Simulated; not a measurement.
Timings for C3H11NSi: HF and r²SCAN

C3H11NSi (SMILES CC[Si-](C)[NH3+]) has 16 atoms, and is taken here as neutral and with spin multiplicity 1. A run at the r²SCAN-D4/def2-SVP level (129 basis functions) finished in 2.2 s, on 2 threads of an Arm Neoverse V2.

Neighbour distances include: Si–N 2.23 Å, Si–C 1.93 Å, C–C 1.52 Å, N–H 1.01 Å. Single points, computed with an electronic-structure code. Each run used 2 threads of an Arm Neoverse V2.

Method     Basis                     Energy (hartree)  Wall time  Notes
r²SCAN-D4  def2-SVP (129 functions)  −464.80040        2.2 s      no search from other starts
HF         STO-3G (40 functions)     −457.93328        0.18 s

No cost ratio is given, since the runs differ in settings.

The r²SCAN-D4/def2-SVP run was launched with:
    dft run input.yaml --threads 2 --pin off --max-ram 4350MiB --events-out events.jsonl --progress --plain --runs-dir runs

Times are wall-clock times, each measured once on a host shared with other jobs, which makes it rough. The program was a development build of December 2026, and later builds may differ in speed. Unless noted, its times include a search for a lower state from other starts. The results hold for the settings shown, and need not be converged.
